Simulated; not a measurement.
# Timings for TiSiH3OF3: HF and r²SCAN

TiSiH3OF3 has 9 atoms, and is taken here as neutral and with spin multiplicity 3, which need not be its ground state. A run at the r²SCAN-D4/def2-SVP level (120 basis functions) took 8.1 s, on 2 threads of an Arm Neoverse V1. Every run below took under ten seconds.

Neighbour distances include: Ti–Si 3.06 Å, Ti–F 1.73 to 1.76 Å, Ti–O 1.78 Å, Si–O 1.60 Å. Single points, computed with an electronic-structure code. Settings: unrestricted. Hardware for each run: 2 threads of an Arm Neoverse V1.

| Method | Basis | Energy (hartree) | Wall time | Notes |
| --- | --- | --- | --- | --- |
| r²SCAN-D4 | def2-SVP (120 functions) | −1514.95981 | 8.1 s | no search from other starts |
| HF | STO-3G (50 functions) | −1495.34843 | 0.72 s |  |

No ratio is drawn from the two times, since the runs differ in settings.

The r²SCAN-D4/def2-SVP run was launched with `dft run input.yaml --threads 2 --pin off --max-ram 5220MiB --events-out events.jsonl --progress --plain --runs-dir runs`.

Times are wall-clock times, each measured once on a host shared with other jobs, which makes it rough. The times of the program are those of a development build of December 2026. Unless noted, its times include a search for a lower state from other starts. Results belong to these settings; their convergence is not shown here.
